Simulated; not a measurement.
# The cost of calculations on GdPtP

The system is a crystal of composition GdPtP. A run at the HSE06 level (3 atoms, 6×6×6 k mesh) finished in 3.4 min, on 2 threads of an Arm Neoverse V1, building on an earlier run.

Starting cell: 3 atoms, space group P-6m2, edges of 4.142, 4.142 and 3.924 Å, angles of 90°, 90° and 120°, 19.44 Å³ per atom. Relaxations at fixed volume, computed with an electronic-structure code. Further output: populations. Settings: a 6×6×6 k mesh; spin-polarised; started from an earlier run. Each run used 4 threads of an Arm Neoverse V1.

| Method | Basis | Gap (eV) | Net moment (μB) | Wall time | Notes |
| --- | --- | --- | --- | --- | --- |
| PBEsol+U | PAW, 420 eV | none | 7.23 | 12 s | U = 6 eV on Gd |
| revPBE+U | PAW, 420 eV | none | 7.14 | 9.2 s | U = 6 eV on Gd |
| r²SCAN-D4+U | PAW, 500 eV | none | 7.44 | 59 s | U = 4 eV on Gd |

No ratio to PBEsol+U is drawn for r²SCAN-D4+U, since the runs differ in settings.

Another cell: 3 atoms, space group P-6m2, edges of 4.146, 4.146 and 3.978 Å, angles of 90°, 90° and 120°, 19.74 Å³ per atom. Single points with forces, stress and populations, run with an electronic-structure code. Settings: plane waves to 420 eV with PAW. Each one ran with 2 threads of an Arm Neoverse V1.

| Method | k mesh | Gap (eV) | Pressure (GPa) | Net moment (μB) | Wall time | Notes |
| --- | --- | --- | --- | --- | --- | --- |
| PBE+U | 8×8×8 | none | 4.1 | – | 28 s | U = 6 eV on Gd; no spin polarisation |
| HSE06 | 6×6×6 | none | −2.5 | 7.15 | 3.4 min | spin-polarised; started from an earlier run; also fields on a grid |

No ratio is drawn from the two times, since the runs differ in settings.

The HSE06 run was launched with `dft run input.yaml --threads 2 --pin off --max-ram 2662MiB --backend cpu --events-out ev --progress --plain --runs-dir out`.

Times are wall-clock times, each measured once on a host shared with other jobs, which makes it rough. The times of the program are those of a development build of December 2026. With spin, its times can include a search for a lower state. Results belong to these settings; their convergence is not shown here.
